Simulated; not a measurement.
# What PBE and PBE0 cost for Al4P3

Al4P3 has 7 atoms, and is taken here with a charge of −1 and with spin multiplicity 1. A run at the PBE0-D4/def2-TZVPD level (301 basis functions) needed 30 s, on 4 threads of an Intel Xeon at 2.5 GHz. Every run below took under a minute.

Neighbour distances: Al–P 2.20 to 2.44 Å, Al–Al 2.78 to 2.88 Å. Single points, computed with an electronic-structure code. Settings: def2-TZVPD (301 functions); no search from other starts. Each one ran with 4 threads of an Intel Xeon at 2.5 GHz.

| Method | Energy (hartree) | HOMO–LUMO gap (eV) | Wall time | Notes |
| --- | --- | --- | --- | --- |
| PBE-D4 | −1993.04209 | 1.13 | 15 s | started from an earlier run |
| PBE0-D4 | −1993.19496 | 2.25 | 30 s |  |
| r²SCAN0-D4 | −1993.79992 | 2.33 | 38 s | started from an earlier run |

No ratio to PBE-D4 is drawn for PBE0-D4 or r²SCAN0-D4, because of different settings or a start from an earlier run.

The PBE0-D4 run was launched with `dft run in.yaml --threads 4 --pin off --events-out ev --progress --plain --max-ram 4787MiB`.

Times are wall-clock times, each measured once on a shared host, where other jobs can slow it. The program was a development build of December 2026, and later builds may differ in speed. The results hold for the settings shown, and need not be converged.
